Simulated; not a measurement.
What PBE and CCSDT(Q) cost for B2

B2 has 2 atoms, and is taken here with a charge of +1 and with spin multiplicity 6, which need not be its ground state. A run at the CCSDT(Q)/cc-pVTZ level (60 basis functions) finished in 4.1 s, on 1 thread of an AMD EPYC 9R45 (Zen 5). Every run below took under ten seconds.

Neighbour distances: B–B 1.63 Å. Single points, run with an electronic-structure code.

Method          Basis                       Energy (hartree)  Correlation energy (hartree)  Wall time  Hardware                                              Notes
PBE             cc-pVTZ (60 functions)      −48.78402         –                             0.24 s     1 thread, AMD EPYC 9R45 (Zen 5)                       unrestricted
revPBE          cc-pVTZ (60 functions)      −48.86153         –                             0.24 s     1 thread, AMD EPYC 9R45 (Zen 5)                       unrestricted
r²SCAN          cc-pVTZ (60 functions)      −48.86083         –                             0.42 s     1 thread, AMD EPYC 9R45 (Zen 5)                       unrestricted
HF              cc-pVTZ (60 functions)      −48.67556         –                             0.09 s     1 thread, AMD EPYC 9R45 (Zen 5)                       unrestricted
B3LYP           cc-pVTZ (60 functions)      −48.85462         –                             0.24 s     1 thread, AMD EPYC 9R45 (Zen 5)                       unrestricted
PBE0            cc-pVTZ (60 functions)      −48.79608         –                             0.24 s     1 thread, AMD EPYC 9R45 (Zen 5)                       unrestricted
ωB97M-V         cc-pVTZ (60 functions)      −48.82926         –                             0.60 s     1 thread, AMD EPYC 9R45 (Zen 5)                       unrestricted
B2PLYP          cc-pVTZ (60 functions)      −48.80012         –                             0.27 s     1 thread, AMD EPYC 9R45 (Zen 5)                       2 frozen orbitals; unrestricted
RPA@PBE         cc-pVTZ (60 functions)      −48.81768         −0.15222                      0.27 s     1 thread, AMD EPYC 9R45 (Zen 5)                       2 frozen orbitals; unrestricted
SC-NEVPT2(5,8)  6-31++G** (38 functions)    −48.70266         –                             0.24 s     1 thread, AMD EPYC 9R45 (Zen 5)                       frozen core; restricted open-shell; no search from other starts; also forces
BCCD            cc-pVTZ (60 functions)      −48.72816         −0.05261                      0.36 s     1 thread, AMD EPYC 9R45 (Zen 5)                       2 frozen orbitals; unrestricted
CCSD(T)         cc-pVTZ (60 functions)      −48.72960         −0.05404                      0.33 s     1 thread, AMD EPYC 9R45 (Zen 5)                       2 frozen orbitals; unrestricted
CCSD(T)         cc-pVQZ (110 functions)     −48.73460         −0.05596                      3.1 s      1 × NVIDIA H100 + 2 threads, AMD EPYC 7R13 (Zen 3)    2 frozen orbitals; unrestricted; also forces
CCSD(T)         def2-QZVPP (114 functions)  −48.73494         −0.05582                      2.9 s      4 threads, Intel Xeon Platinum 8259CL (Cascade Lake)  2 frozen orbitals; unrestricted
CCSDT(Q)        cc-pVTZ (60 functions)      −48.73002         −0.05447                      4.1 s      1 thread, AMD EPYC 9R45 (Zen 5)                       2 frozen orbitals; unrestricted

No ratio to PBE/cc-pVTZ is drawn for the higher levels, because of different hardware or settings or searches for a lower state. CCSDT(Q)/cc-pVTZ lies 0.42 millihartree below CCSD(T)/cc-pVTZ.

The CCSDT(Q)/cc-pVTZ run was launched with:
    dft run in.yaml --threads 1 --pin off --events-out ev --progress --plain --max-ram 2393MiB

Times are wall-clock times, each measured once on a host shared with other jobs, which makes it rough. Other jobs may have used the GPU too. The times of the program are those of a development build of December 2026. Unless noted, its times include a search for a lower state from other starts. Results belong to these settings; their convergence is not shown here.
